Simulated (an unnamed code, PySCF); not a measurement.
C2H5B2N at 6 levels of theory: results, times and hardware

C2H5B2N (SMILES C#CBBN) has 10 atoms, and is taken here as neutral and with spin multiplicity 1.

Neighbour distances include: C–C 1.22 Å, B–N 1.39 Å, B–C 1.51 Å, B–B 1.69 Å. NMR calculations, computed with PySCF 2.14.0 (with in-house routines). Settings: pcSseg-2 (250 functions); density fitting. Hardware for each run: 1 thread of an Arm Neoverse V1.

Method   Mean C shielding (ppm)  Mean H shielding (ppm)  HOMO–LUMO gap (eV)  Wall time
OPBE     56.8                    25.33                   3.14                37 s
PBE      45.8                    25.28                   3.05                46 s
B3LYP    51.5                    25.78                   4.81                30 s
PBE0     54.9                    25.51                   5.19                36 s
ωB97X-D  58.6                    25.80                   8.88                49 s

With matching settings and hardware, PBE0 took about 0.78 times as long as PBE. A ratio under one can come from fewer iterations or a quieter host. No ratio to PBE is drawn for B3LYP or ωB97X-D, because of possibly different loads on the hosts.

Another geometry was used too. Neighbour distances include: C–C 1.21 Å, B–N 1.39 Å, B–C 1.50 Å, B–B 1.66 Å. Single point, computed with the unnamed code. Settings: cc-pVQZ (425 functions), RPA@PBE0 (5 frozen orbitals), on 4 threads of an Arm Neoverse V2. Result: energy −183.63286 hartree, correlation energy −1.15263 hartree.

The RPA@PBE0/cc-pVQZ run was launched with:
    dft run input.yaml --threads 4 --pin off --max-ram 10800MiB --backend cpu --events-out ev --progress --plain --runs-dir out

Times are wall-clock times, each measured once on a host shared with other jobs, which makes it rough. Results belong to these settings; their convergence is not shown here.
